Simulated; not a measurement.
# Timings for HfHCl2: PBE, CCSDT(Q) and more

HfHCl2 has 4 atoms, and is taken here with a charge of +1 and with spin multiplicity 3, which need not be its ground state. A run at the CCSDT(Q)/def2-SVP level (73 basis functions) took 85 s, on one NVIDIA H100 GPU and 2 threads of an AMD EPYC 7R13 (Zen 3). Every run below took under five minutes.

Neighbour distances: Hf–Cl 2.33 Å, Hf–H 1.85 Å. Single points, run with an electronic-structure code. Settings: def2-SVP (73 functions); unrestricted; core potential.

| Method | Energy (hartree) | Correlation energy (hartree) | Wall time | Hardware | Notes |
| --- | --- | --- | --- | --- | --- |
| PBE | −968.07504 | – | 22 s | 1 thread, AMD EPYC 7R13 (Zen 3) |  |
| r²SCAN | −968.39681 | – | 60 s | 1 thread, AMD EPYC 7R13 (Zen 3) |  |
| HF | −966.51397 | – | 4.9 s | 1 thread, AMD EPYC 7R13 (Zen 3) |  |
| B3LYP | −968.47276 | – | 21 s | 1 thread, AMD EPYC 7R13 (Zen 3) |  |
| PBE0 | −968.10525 | – | 7.5 s | 1 thread, AMD EPYC 7R13 (Zen 3) |  |
| ωB97M-V | −968.28422 | – | 31 s | 1 thread, AMD EPYC 7R13 (Zen 3) |  |
| PBE-QIDH | −967.73017 | – | 21 s | 1 thread, AMD EPYC 7R13 (Zen 3) | 14 frozen orbitals |
| RPA@PBE | −967.04957 | −0.61211 | 23 s | 1 thread, AMD EPYC 7R13 (Zen 3) | 14 frozen orbitals |
| CCSD(T) | −966.87380 | −0.35983 | 81 s | 1 thread, AMD EPYC 7R13 (Zen 3) | 14 frozen orbitals |
| CCSDT(Q) | −966.87636 | −0.36238 | 85 s | 1 × NVIDIA H100 + 2 threads, AMD EPYC 7R13 (Zen 3) | 14 frozen orbitals |

No ratio to PBE is drawn for the higher levels, because of different hardware or searches for a lower state. CCSDT(Q) lies 2.56 millihartree below CCSD(T).

The CCSDT(Q) run was launched with `dft run in.yaml --threads 2 --pin off --events-out ev --progress --plain --max-ram 24576MiB --backend cuda --devices 0, --max-vram 18GiB`.

Each time is the wall time of a single run on a host shared with other jobs, which makes it rough. Other jobs may have used the GPU too. The times of the program are those of a development build of December 2026. Unless noted, its times include a search for a lower state from other starts. Results belong to these settings; their convergence is not shown here.
